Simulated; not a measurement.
# Timings for Mo3O6: PBE, PBE0 and more

Mo3O6 has 9 atoms, and is taken here as neutral and with spin multiplicity 1. A run at the PBE0-D4/def2-TZVP level (306 basis functions) finished in 13 s, on 4 threads of an Arm Neoverse V2. Every run below took under a minute.

Neighbour distances: Mo–Mo 2.68 to 3.29 Å, Mo–O 1.67 to 1.94 Å. Single points, computed with an electronic-structure code. Settings: def2-TZVP (306 functions); no search from other starts; core potential. Hardware for each run: 4 threads of an Arm Neoverse V2.
- PBE-D4 (started from an earlier run): 6.5 s; energy −656.20208 hartree
- r²SCAN-D4 (started from an earlier run): 13 s; energy −656.41484 hartree, HOMO–LUMO gap 0.18 eV
- PBE0-D4: 13 s; energy −655.94363 hartree, HOMO–LUMO gap 1.54 eV

No ratio to PBE-D4 is drawn for r²SCAN-D4 or PBE0-D4, because of different settings or a start from an earlier run.

The PBE0-D4 run was launched with `dft run in.yaml --threads 4 --pin off --events-out ev --progress --plain --max-ram 6963MiB`.

Times are wall-clock times, each measured once on a shared host, where other jobs can slow it. The program was a development build of December 2026, and later builds may differ in speed. The results hold for the settings shown, and need not be converged.
